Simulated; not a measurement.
# The cost of calculations on FeAg4

FeAg4 has 5 atoms, and is taken here with a charge of +1 and with spin multiplicity 2. A run at the RPA@PBE/def2-TZVP level (205 basis functions) finished in 70 s, on 4 threads of an Arm Neoverse V1, building on an earlier run. Every run below took under five minutes.

Neighbour distances: Ag–Ag 2.64 to 2.81 Å, Fe–Ag 2.49 to 2.54 Å. Single points, run with an electronic-structure code. Settings: def2-TZVP (205 functions); unrestricted; no search from other starts; core potential; started from an earlier run. Hardware for each run: 4 threads of an Arm Neoverse V1.

| Method | Energy (hartree) | Correlation energy (hartree) | Wall time | Notes |
| --- | --- | --- | --- | --- |
| PBE-D4 | −1851.33392 | – | 57 s | also forces |
| r²SCAN-D4 | −1851.68387 | – | 91 s |  |
| HF | −1846.65418 | – | 39 s |  |
| PBE0-D4 | −1851.25209 | – | 79 s |  |
| r²SCANh-D4 | −1851.59778 | – | 1.8 min |  |
| MP2 | −1849.07202 | −2.41784 | 78 s | 5 frozen orbitals |
| RPA@PBE | −1849.69824 | −3.19331 | 70 s | 5 frozen orbitals |

No ratio to PBE-D4 is drawn for the higher levels, since the runs differ in settings. ⟨S²⟩ of the unrestricted determinant reaches 1.76, against 0.75 for a pure spin state.

The RPA@PBE run was launched with `dft run in.yaml --threads 4 --pin off --events-out ev --progress --plain --max-ram 4787MiB`.

Times are wall-clock times, each measured once on a shared host, where other jobs can slow it. The program was a development build of December 2026, and later builds may differ in speed. Results belong to these settings; their convergence is not shown here.
